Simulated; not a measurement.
The cost of calculations on CrCl

CrCl has 2 atoms, and is taken here with a charge of +1 and with spin multiplicity 7, which need not be its ground state. A run at the CCSDT(Q)/def2-SVP level (49 basis functions) needed 28 s, on 1 thread of an Arm Neoverse V2. Every run below took under a minute.

Neighbour distances: Cr–Cl 2.20 Å. Single points, run with an electronic-structure code. Settings: def2-SVP (49 functions); unrestricted. Each one ran with 1 thread of an Arm Neoverse V2.

Method    Energy (hartree)  Correlation energy (hartree)  Wall time  Notes
PBE       −1503.60408       –                             6.5 s
r²SCAN    −1503.98579       –                             11 s
HF        −1502.28496       –                             2.1 s
B3LYP     −1504.06748       –                             2.6 s
PBE0      −1503.67995       –                             2.5 s
ωB97M-V   −1503.95118       –                             14 s
B2PLYP    −1503.61504       –                             5.5 s      14 frozen orbitals
RPA@PBE   −1502.58243       −0.31760                      11 s       14 frozen orbitals
CCSD(T)   −1502.47791       −0.19295                      13 s       14 frozen orbitals
CCSDT(Q)  −1502.47857       −0.19361                      28 s       14 frozen orbitals

No ratio to PBE is drawn for the higher levels, because of searches for a lower state. CCSDT(Q) lies 0.66 millihartree below CCSD(T).

The CCSDT(Q) run was launched with:
    dft run in.yaml --threads 1 --pin off --events-out ev --progress --plain --max-ram 2393MiB

Times are wall-clock times, each measured once on a shared host, where other jobs can slow it. The program was a development build of December 2026, and later builds may differ in speed. Unless noted, its times include a search for a lower state from other starts. Results belong to these settings; their convergence is not shown here.
